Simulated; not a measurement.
# How long does r²SCAN take for Li10ZnP4S16?

The system is a periodic cell of composition Li10ZnP4S16. A run at the r²SCAN level (31 atoms, 5×4×3 k mesh) finished in 5.5 min, on 1 thread of an Intel Xeon 6975P-C (Granite Rapids).

Cell: 31 atoms, space group P1, edges of 6.529, 7.771 and 12.367 Å, angles of 89.8°, 89.9° and 89.4°, 20.24 Å³ per atom. Single points with forces, stress, populations and field gradients, run with an electronic-structure code. Settings: a 5×4×3 k mesh; no spin polarisation. Each one ran with 1 thread of an Intel Xeon 6975P-C (Granite Rapids).
- PBE (plane waves to 420 eV with PAW): 2.9 min; gap 2.77 eV, pressure 0.3 GPa, largest force 0.194 eV/Å
- r²SCAN (plane waves to 500 eV with PAW): 5.5 min; gap 3.13 eV, pressure −1.0 GPa, largest force 0.199 eV/Å

No cost ratio is given, since the runs differ in settings.

The r²SCAN run was launched with `dft run input.yaml --threads 1 --pin off --max-ram 2560MiB --backend cpu --events-out ev --progress --plain --runs-dir out`.

Each time is the wall time of a single run on a shared host, where other jobs can slow it. The times of the program are those of a development build of December 2026. Gaps are read on the k mesh, which can miss the band edges. The results hold for the settings shown, and need not be converged.
